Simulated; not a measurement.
# How long does r²SCAN take for C2H4Ca?

C2H4Ca has 7 atoms, and is taken here as neutral and with spin multiplicity 1. A run at the r²SCAN-D4/def2-SVP level (72 basis functions) finished in 1.6 s, on 1 thread of an Intel Xeon Platinum 8375C (Ice Lake).

Neighbour distances: Ca–C 2.28 to 2.96 Å, C–C 1.33 Å, Ca–H 1.80 Å, C–H 1.09 to 1.10 Å. Single points, run with an electronic-structure code. Hardware for each run: 1 thread of an Intel Xeon Platinum 8375C (Ice Lake).
- r²SCAN-D4 (def2-SVP, 72 functions; no search from other starts): 1.6 s; energy −755.88312 hartree
- HF (STO-3G, 27 functions): 0.16 s; energy −746.93116 hartree

No cost ratio is given, since the runs differ in settings.

The r²SCAN-D4/def2-SVP run was launched with `dft run input.yaml --threads 1 --pin off --max-ram 2610MiB --events-out events.jsonl --progress --plain --runs-dir runs`.

Times are wall-clock times, each measured once on a host shared with other jobs, which makes it rough. The program was a development build of December 2026, and later builds may differ in speed. Unless noted, its times include a search for a lower state from other starts. Results belong to these settings; their convergence is not shown here.
